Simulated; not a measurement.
# CH8AlBOSi: results and run times by method

CH8AlBOSi has 13 atoms, and is taken here as neutral and with spin multiplicity 1. A run at the CCSD(T)/def2-TZVPP level (289 basis functions) took 2.5 min, on 4 threads of an Arm Neoverse V2.

Neighbour distances include: Al–Si 2.72 Å, Si–O 1.74 Å, Al–O 1.96 Å, Si–C 1.82 Å. Single points, computed with an electronic-structure code. Each run used 4 threads of an Arm Neoverse V2.

| Method | Basis | Energy (hartree) | Correlation energy (hartree) | HOMO–LUMO gap (eV) | Dipole (D) | Wall time | Notes |
| --- | --- | --- | --- | --- | --- | --- | --- |
| PBE-D4 | def2-TZVPP (289 functions) | −674.56783 | – | 4.61 | 3.78 | 2.6 s | also forces |
| r²SCAN-D4 | def2-TZVPP (289 functions) | −674.91064 | – | 5.28 | 3.84 | 5.5 s | also forces |
| B3LYP-D4 | def2-TZVPP (289 functions) | −675.11715 | – | 6.27 | 3.82 | 4.9 s | also forces |
| PBE0-D4 | def2-TZVPP (289 functions) | −674.64188 | – | 6.69 | – | 3.2 s |  |
| ωB97X-V | def2-TZVPP (289 functions) | −674.91839 | – | 10.97 | – | 8.5 s |  |
| B2PLYP | def2-TZVPP (289 functions) | −674.68757 | – | – | – | 5.5 s | 13 frozen orbitals |
| MP2 | def2-QZVPP (551 functions) | −673.86530 | −0.78051 | – | – | 24 s | 13 frozen orbitals |
| CCSD(T) | def2-TZVPP (289 functions) | −673.87229 | −0.81091 | – | – | 2.5 min | 13 frozen orbitals |

With matching settings and hardware, r²SCAN-D4/def2-TZVPP took about 2.1 times as long as PBE-D4/def2-TZVPP, and B3LYP-D4/def2-TZVPP about 1.8 times. No ratio to PBE-D4/def2-TZVPP is drawn for the other higher levels, since the runs differ in settings.

The CCSD(T)/def2-TZVPP run was launched with `dft run in.yaml --threads 4 --pin off --events-out ev --progress --plain --max-ram 10444MiB`.

Times are wall-clock times, each measured once on a shared host, where other jobs can slow it. The program was a development build of December 2026, and later builds may differ in speed. Unless noted, its times include a search for a lower state from other starts. The results hold for the settings shown, and need not be converged.
